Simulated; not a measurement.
SiNF: results and run times by method

SiNF has 3 atoms, and is taken here as neutral and with spin multiplicity 5, which need not be its ground state. A run at the CCSD(T)/def2-QZVPP level (184 basis functions) took 31 s, on 4 threads of an Arm Neoverse V2. Every run below took under a minute.

Neighbour distances: Si–F 1.59 Å, Si–N 1.67 Å. Single points, run with an electronic-structure code.

Method    Basis                       Energy (hartree)  Correlation energy (hartree)  Dipole (D)  Wall time  Hardware                                            Notes
PBE       cc-pVDZ (46 functions)      −443.56454        –                             –           1.0 s      1 thread, Arm Neoverse V1                           unrestricted
r²SCAN    cc-pVDZ (46 functions)      −443.78340        –                             1.10        3.3 s      1 thread, Arm Neoverse V1                           unrestricted; also forces
HF        cc-pVDZ (46 functions)      −442.69682        –                             –           0.96 s     1 thread, Arm Neoverse V1                           unrestricted
B3LYP     cc-pVDZ (46 functions)      −443.88558        –                             –           1.4 s      1 thread, Arm Neoverse V1                           unrestricted
BHLYP     cc-pVDZ (46 functions)      −443.81710        –                             –           1.8 s      1 thread, Arm Neoverse V1                           unrestricted
r²SCAN0   cc-pVDZ (46 functions)      −443.76374        –                             –           3.3 s      1 thread, Arm Neoverse V1                           unrestricted
B2PLYP    cc-pVDZ (46 functions)      −443.62662        –                             –           1.8 s      1 thread, Arm Neoverse V1                           7 frozen orbitals; unrestricted
MP2       cc-pVDZ (46 functions)      −443.03735        −0.34755                      –           0.30 s     1 thread, Arm Neoverse V1                           no frozen orbitals; restricted open-shell; no search from other starts
RPA@PBE   cc-pVDZ (46 functions)      −443.21687        −0.55862                      –           1.3 s      1 thread, Arm Neoverse V1                           7 frozen orbitals; unrestricted
CCSD(T)   cc-pVDZ (46 functions)      −443.05908        −0.36226                      –           6.5 s      1 thread, Arm Neoverse V1                           7 frozen orbitals; unrestricted; also forces
CCSD(T)   def2-TZVPP (104 functions)  −443.26092        −0.47353                      –           6.0 s      1 × NVIDIA H100 + 2 threads, AMD EPYC 7R13 (Zen 3)  7 frozen orbitals; unrestricted
CCSD(T)   def2-QZVPP (184 functions)  −443.31807        −0.51353                      –           31 s       4 threads, Arm Neoverse V2                          7 frozen orbitals; unrestricted
BCCD(T)   cc-pVDZ (46 functions)      −443.05922        −0.36240                      –           3.4 s      1 thread, Arm Neoverse V1                           7 frozen orbitals; unrestricted
CCSDT(Q)  cc-pVDZ (46 functions)      −443.06085        −0.36403                      –           58 s       1 thread, Arm Neoverse V1                           7 frozen orbitals; unrestricted

No ratio to PBE/cc-pVDZ is drawn for the higher levels, because of different hardware or settings or searches for a lower state. CCSDT(Q)/cc-pVDZ lies 1.77 millihartree below CCSD(T)/cc-pVDZ.

The CCSD(T)/def2-QZVPP run was launched with:
    dft run in.yaml --threads 4 --pin off --events-out ev --progress --plain --max-ram 9574MiB

Each time is the wall time of a single run on a shared host, where other jobs can slow it. Other jobs may have used the GPU too. The program was a development build of December 2026, and later builds may differ in speed. Unless noted, its times include a search for a lower state from other starts. Results belong to these settings; their convergence is not shown here.
